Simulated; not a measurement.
# How long does PBE0 take for Si2N2H9Cl?

Si2N2H9Cl has 14 atoms, and is taken here as neutral and with spin multiplicity 1. A geometry optimisation at the PBE0-D4/def2-SVP level (127 basis functions) needed 36 s, on 4 threads of an Arm Neoverse V2. Every run below took under a minute.

Neighbour distances at the start include: Si–Si 2.26 Å, Si–N 1.74 Å, Cl–H 1.34 Å, Si–H 1.49 to 1.51 Å. No bond of normal length joins Si2N2H8 and HCl, which come within 1.75 Å. Geometry optimisation, run with an electronic-structure code. Settings: def2-SVP (127 functions). PBE0-D4 took 36 s on 4 threads of an Arm Neoverse V2. Result: energy −1153.21784 hartree, dipole 2.25 D.

Neighbour distances at the start include: Si–Si 2.36 Å, Si–N 1.71 to 1.79 Å, Cl–H 1.32 Å, Si–H 1.47 to 1.49 Å. No bond of normal length joins Si2N2H8 and HCl, which come within 2.25 Å. Geometry optimisation, run with an electronic-structure code. Settings: 6-31G* (105 functions). HF took 20 s on 2 threads of an Intel Xeon 6975P-C (Granite Rapids). Result: energy −1151.49512 hartree, dipole 3.19 D.

The PBE0-D4/def2-SVP run was launched with `dft run input.yaml --threads 4 --pin off --max-ram 5120MiB --backend cpu --events-out ev --progress --plain --runs-dir out`.

Times are wall-clock times, each measured once on a shared host, where other jobs can slow it. The program was a development build of December 2026, and later builds may differ in speed. Unless noted, its times include a search for a lower state from other starts. The results hold for the settings shown, and need not be converged.
